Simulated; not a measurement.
# Cu4Se2 at 3 levels of theory: results, times and hardware

Cu4Se2 has 6 atoms, and is taken here with a charge of −1 and with spin multiplicity 2. A run at the PBE0-D4/def2-SVP level (188 basis functions) needed 6.0 s, on 4 threads of an AMD EPYC 9R45 (Zen 5). Every run below took under a minute.

Neighbour distances: Cu–Se 2.28 to 2.47 Å, Cu–Cu 2.37 to 2.76 Å. Single points, run with an electronic-structure code. Settings: def2-SVP (188 functions); unrestricted; no search from other starts. Hardware for each run: 4 threads of an AMD EPYC 9R45 (Zen 5).

| Method | Energy (hartree) | Wall time | Notes |
| --- | --- | --- | --- |
| PBE-D4 | −11362.26114 | 2.6 s | started from an earlier run |
| PBE0-D4 | −11362.41267 | 6.0 s |  |
| r²SCAN0-D4 | −11363.68180 | 10 s | started from an earlier run |

No ratio to PBE-D4 is drawn for PBE0-D4 or r²SCAN0-D4, because of different settings or a start from an earlier run. The highest filled level lies above zero in at least one run, where the extra charge is then held only by the finite basis.

The PBE0-D4 run was launched with `dft run in.yaml --threads 4 --pin off --events-out ev --progress --plain --max-ram 4787MiB`.

Times are wall-clock times, each measured once on a host shared with other jobs, which makes it rough. The times of the program are those of a development build of December 2026. The results hold for the settings shown, and need not be converged.
